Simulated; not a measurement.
# C6H6BN at 2 levels of theory: results, times and hardware

C6H6BN (SMILES BC1=CC=CC1C#N) has 14 atoms, and is taken here as neutral and with spin multiplicity 1. A run at the r²SCAN-D4/def2-SVP level (142 basis functions) finished in 1.6 s, on 2 threads of an Intel Xeon 6975P-C (Granite Rapids). Every run below took under ten seconds.

Neighbour distances include: C–N 1.14 Å, C–C 1.34 to 1.52 Å, B–C 1.53 Å, C–H 1.07 to 1.10 Å. Single points, computed with an electronic-structure code. Hardware for each run: 2 threads of an Intel Xeon 6975P-C (Granite Rapids).
- r²SCAN-D4 (def2-SVP, 142 functions; no search from other starts): 1.6 s; energy −311.35387 hartree, HOMO–LUMO gap 3.41 eV
- HF (STO-3G, 46 functions): 0.30 s; energy −305.95227 hartree

No cost ratio is given, since the runs differ in settings.

The r²SCAN-D4/def2-SVP run was launched with `dft run input.yaml --threads 2 --pin off --max-ram 5220MiB --events-out events.jsonl --progress --plain --runs-dir runs`.

Times are wall-clock times, each measured once on a host shared with other jobs, which makes it rough. The times of the program are those of a development build of December 2026. Unless noted, its times include a search for a lower state from other starts. The results hold for the settings shown, and need not be converged.
